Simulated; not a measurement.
# How long does r²SCANh take for NpCl4?

The system is a crystal of composition NpCl4. A run at the r²SCANh level (5 atoms, 4×4×4 k mesh) took 2.7 min, on 4 threads of an Intel Xeon Platinum 8375C (Ice Lake), building on an earlier run. Every run below took under five minutes.

Cell: 5 atoms, space group I4/mmm, edges of 7.999 Å, angles of 140.3°, 140.3° and 57.5°, 41.48 Å³ per atom. Single points with forces, stress, populations and fields on a grid, run with an electronic-structure code. Settings: a 4×4×4 k mesh; spin-polarised. Hardware for each run: 4 threads of an Intel Xeon Platinum 8375C (Ice Lake).
- PBE (plane waves to 420 eV with PAW): 6.8 s; gap 0.36 eV, pressure −0.6 GPa, largest force 0.179 eV/Å, net moment 3.00 μB
- HF (plane waves to 420 eV with PAW; started from an earlier run; also DOS): 3.2 min; gap 11.20 eV, pressure 1.8 GPa, largest force 0.485 eV/Å, net moment 3.00 μB
- r²SCANh (plane waves to 500 eV with PAW; started from an earlier run; also DOS): 2.7 min; gap 2.59 eV, pressure −1.0 GPa, largest force 0.333 eV/Å, net moment 3.00 μB

No ratio to PBE is drawn for r²SCANh, since the runs differ in settings.

The r²SCANh run was launched with `dft run input.yaml --threads 4 --pin off --max-ram 8192MiB --backend cpu --events-out ev --progress --plain --runs-dir out`.

Each time is the wall time of a single run on a shared host, where other jobs can slow it. The times of the program are those of a development build of December 2026. With spin, its times can include a search for a lower state. Gaps are read on the k mesh, which can miss the band edges. Some runs may not have reached the lowest state. The results hold for the settings shown, and need not be converged.
